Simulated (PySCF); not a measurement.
# What PW91 and PBE0 cost for C7H5N

C7H5N (SMILES CCC#CC#CC#N) has 13 atoms, and is taken here as neutral and with spin multiplicity 1. A TDDFT calculation at the PBE0/def2-SVPD level (200 basis functions) finished in 31 s in PySCF, on 1 thread of an Arm Neoverse V1. Every run below took under a minute.

Neighbour distances: C–N 1.15 Å, C–C 1.21 to 1.53 Å, C–H 1.09 Å. TDDFT calculation with polarisability and fields on a grid, run with PySCF 2.14.0 (with in-house routines). Settings: def2-SVPD (200 functions); density fitting. PBE0 (6 singlets and 2 triplets) took 31 s on 1 thread of an Arm Neoverse V1. Result: lowest singlet excitation 3.92 eV, HOMO–LUMO gap 5.67 eV.

Neighbour distances: C–N 1.15 Å, C–C 1.21 to 1.53 Å, C–H 1.09 Å. NMR calculation, run with PySCF 2.14.0 (with in-house routines). Settings: pcseg-1 (137 functions); density fitting. PW91 took 9.3 s on 1 thread of an Arm Neoverse V2. Result: mean C shielding 135.5 ppm, mean H shielding 29.94 ppm, HOMO–LUMO gap 3.83 eV.

Each time is the wall time of a single run on a host shared with other jobs, which makes it rough. The results hold for the settings shown, and need not be converged.
